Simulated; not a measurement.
# C12H10N2O2Ta: results and run times by method

C12H10N2O2Ta has 27 atoms, and is taken here with a charge of +1 and with spin multiplicity 1. A run at the PBE0-D4/def2-TZVP level (596 basis functions) finished in 4.4 s, on one NVIDIA H100 GPU and 2 threads of an AMD EPYC 7R13 (Zen 3). Every run below took under ten seconds.

Neighbour distances include: Ta–N 2.05 Å, Ta–C 2.39 to 2.50 Å, C–O 1.19 Å, C–N 1.21 Å. Single points, run with an electronic-structure code. Settings: def2-TZVP (596 functions); no search from other starts; density fitting; core potential. Each run used one NVIDIA H100 GPU and 2 threads of an AMD EPYC 7R13 (Zen 3).

| Method | Energy (hartree) | HOMO–LUMO gap (eV) | Wall time | Notes |
| --- | --- | --- | --- | --- |
| PBE-D4 | −779.67329 | 2.01 | 4.2 s | started from an earlier run |
| BHLYP-D4 | −779.92375 | 5.60 | 3.9 s | started from an earlier run |
| PBE0-D4 | −779.64356 | 3.77 | 4.4 s |  |

No ratio to PBE-D4 is drawn for BHLYP-D4 or PBE0-D4, because of different settings or a start from an earlier run.

The PBE0-D4 run was launched with `dft run in.yaml --threads 2 --pin off --events-out ev --progress --plain --max-ram 22528MiB --backend cuda --devices 0, --max-vram 18GiB`.

Each time is the wall time of a single run on a shared host, where other jobs can slow it. Other jobs may have used the GPU too. The program was a development build of December 2026, and later builds may differ in speed. Results belong to these settings; their convergence is not shown here.
